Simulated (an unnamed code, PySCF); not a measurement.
# The cost of calculations on C2H5ClSi

C2H5ClSi has 9 atoms, and is taken here as neutral and with spin multiplicity 1. A run at the CCSD(T)/def2-SVP level (89 basis functions) finished in 8.1 s in the unnamed code, on 2 threads of an AMD EPYC (Zen 3).

Neighbour distances include: C–Cl 1.75 Å, Si–C 1.88 Å, C–C 1.34 Å, Si–H 1.49 Å. NMR calculations, computed with PySCF 2.14.0 (with in-house routines). Settings: density fitting. Each one ran with 1 thread of an Arm Neoverse N1.
- KT2 (6-31G*, 74 functions; continuum solvent, cyclohexane): mean C shielding 69.9 ppm, mean H shielding 26.90 ppm, HOMO–LUMO gap 4.99 eV
- PBE0 (pcSseg-1, 107 functions; also field gradients): mean C shielding 39.2 ppm, mean H shielding 26.23 ppm, HOMO–LUMO gap 6.94 eV

Neighbour distances include: C–Cl 1.75 Å, Si–C 1.88 Å, C–C 1.34 Å, Si–H 1.49 Å. Single points, computed with the unnamed code. Each run used 2 threads of an AMD EPYC (Zen 3).
- MP2 (def2-TZVPP, 216 functions; 12 frozen orbitals): 11 s; energy −827.74320 hartree, correlation energy −0.63966 hartree
- CCSD(T) (def2-SVP, 89 functions; 12 frozen orbitals): 8.1 s; energy −827.32567 hartree, correlation energy −0.57192 hartree

No cost ratio is given, since the runs differ in settings.

Another geometry was used too. Neighbour distances include: C–Cl 1.74 Å, Si–C 1.90 Å, C–C 1.32 Å, Si–H 1.46 Å. Single point, run with the unnamed code. Settings: def2-SVP (89 functions); no search from other starts. r²SCAN-D4 took 3.9 s on 2 threads of an Intel Xeon at 2.5 GHz (Skylake/Cascade Lake). Result: energy −828.47490 hartree.

The CCSD(T)/def2-SVP run was launched with `dft run input.yaml --threads 2 --pin off --max-ram 5220MiB --events-out events.jsonl --progress --plain --runs-dir runs`.

Each time is the wall time of a single run on a shared host, where other jobs can slow it. The times of the unnamed code are those of a development build of December 2026. Unless noted, its times include a search for a lower state from other starts. The results hold for the settings shown, and need not be converged.
